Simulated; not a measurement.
# How long does CCSD(T) take for CH8GeO3Si?

CH8GeO3Si (SMILES CO[SiH](O)[GeH2][OH]) has 14 atoms, and is taken here as neutral and with spin multiplicity 1. A run at the CCSD(T)/def2-TZVPP level (326 basis functions) finished in 15 s, on one NVIDIA H100 GPU and 2 threads of an AMD EPYC 7R13 (Zen 3). Every run below took under a minute.

Neighbour distances include: Ge–Si 2.38 Å, Ge–O 1.80 Å, Si–O 1.64 Å, C–O 1.41 Å. Single points, run with an electronic-structure code. Each run used one NVIDIA H100 GPU and 2 threads of an AMD EPYC 7R13 (Zen 3).

| Method | Basis | Energy (hartree) | Correlation energy (hartree) | HOMO–LUMO gap (eV) | Dipole (D) | Wall time | Notes |
| --- | --- | --- | --- | --- | --- | --- | --- |
| PBE-D4 | def2-TZVPP (326 functions) | −2634.56519 | – | 4.94 | 0.68 | 10 s | also forces |
| r²SCAN-D4 | def2-TZVPP (326 functions) | −2635.15567 | – | 5.55 | 0.69 | 8.5 s | also forces |
| B3LYP-D4 | def2-TZVPP (326 functions) | −2635.41516 | – | 6.67 | 0.70 | 10 s | also forces |
| PBE0-D4 | def2-TZVPP (326 functions) | −2634.65538 | – | 7.09 | – | 9.0 s |  |
| ωB97X-V | def2-TZVPP (326 functions) | −2635.00065 | – | 11.40 | – | 17 s |  |
| B2PLYP | def2-TZVPP (326 functions) | −2634.65227 | – | – | – | 9.5 s | 18 frozen orbitals |
| MP2 | def2-QZVPP (627 functions) | −2633.33783 | −1.61436 | – | – | 13 s | 18 frozen orbitals |
| CCSD(T) | def2-TZVPP (326 functions) | −2633.01307 | −1.35421 | – | – | 15 s | 18 frozen orbitals |

No ratio to PBE-D4/def2-TZVPP is drawn for the higher levels, because of different settings or a GPU on a shared host.

The CCSD(T)/def2-TZVPP run was launched with `dft run in.yaml --threads 2 --pin off --events-out ev --progress --plain --max-ram 32768MiB --backend cuda --devices 0, --max-vram 18GiB`.

Each time is the wall time of a single run on a shared host, where other jobs can slow it. Other jobs may have used the GPU too. The times of the program are those of a development build of December 2026. Unless noted, its times include a search for a lower state from other starts. The results hold for the settings shown, and need not be converged.
